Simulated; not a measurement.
# SnNH3O at 8 levels of theory: results, times and hardware

SnNH3O has 6 atoms, and is taken here with a charge of +1 and with spin multiplicity 2. A run at the CCSD(T)/def2-TZVPP level (154 basis functions) took 88 s, on 4 threads of an Arm Neoverse V2. Every run below took under five minutes.

Neighbour distances: Sn–O 1.98 Å, Sn–N 2.02 Å, O–H 0.96 Å, N–H 1.01 Å. Single points, run with an electronic-structure code. Settings: unrestricted; core potential. Each run used 4 threads of an Arm Neoverse V2.

| Method | Basis | Energy (hartree) | Correlation energy (hartree) | Wall time | Notes |
| --- | --- | --- | --- | --- | --- |
| PBE-D4 | def2-TZVPP (154 functions) | −345.71133 | – | 3.9 s |  |
| r²SCAN-D4 | def2-TZVPP (154 functions) | −345.86336 | – | 12 s |  |
| B3LYP-D4 | def2-TZVPP (154 functions) | −345.92856 | – | 7.5 s |  |
| PBE0-D4 | def2-TZVPP (154 functions) | −345.70682 | – | 7.5 s |  |
| ωB97M-V | def2-TZVPP (154 functions) | −345.74644 | – | 19 s |  |
| B2PLYP | def2-TZVPP (154 functions) | −345.54571 | – | 8.5 s | 6 frozen orbitals |
| MP2 | def2-QZVPP (286 functions) | −345.18573 | −0.96221 | 40 s | 6 frozen orbitals |
| CCSD(T) | def2-TZVPP (154 functions) | −344.96474 | −0.74998 | 88 s | 6 frozen orbitals |

No ratio to PBE-D4/def2-TZVPP is drawn for the higher levels, because of different settings or searches for a lower state.

The CCSD(T)/def2-TZVPP run was launched with `dft run in.yaml --threads 4 --pin off --events-out ev --progress --plain --max-ram 10444MiB`.

Times are wall-clock times, each measured once on a host shared with other jobs, which makes it rough. The program was a development build of December 2026, and later builds may differ in speed. Unless noted, its times include a search for a lower state from other starts. Results belong to these settings; their convergence is not shown here.
